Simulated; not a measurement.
# The cost of calculations on Si27C5

The system is a periodic cell of composition Si27C5. A run at the HSE06 level (64 atoms, 1×1×1 shifted k mesh) needed 2.6 min, on 7 threads of an Arm Neoverse V2. Every run below took under five minutes.

Cell: 64 atoms, space group P1, edges of 10.264, 10.264 and 10.552 Å, angles of 90°, 17.37 Å³ per atom. Single points with forces, populations and analysis of states, computed with an electronic-structure code. Settings: a 1×1×1 shifted k mesh; no spin polarisation; symmetry off. Each one ran with 7 threads of an Arm Neoverse V2.

| Method | Basis | Gap (eV) | Largest force (eV/Å) | Wall time | Notes |
| --- | --- | --- | --- | --- | --- |
| PBEsol | PAW, 420 eV | 0.56 | 6.948 | 18 s | also stress |
| r²SCAN | PAW, 500 eV | 0.81 | 7.129 | 36 s |  |
| HSE06 | PAW, 420 eV | 1.24 | 7.393 | 2.6 min |  |

No ratio to PBEsol is drawn for r²SCAN or HSE06, since the runs differ in settings. The gap is 0.68 eV wider with HSE06 than with PBEsol. The forces show that the atoms are well away from equilibrium.

Times are wall-clock times, each measured once on a host shared with other jobs, which makes it rough. The times of the program are those of a development build of December 2026. Gaps are read on the k mesh, which can miss the band edges. Results belong to these settings; their convergence is not shown here.
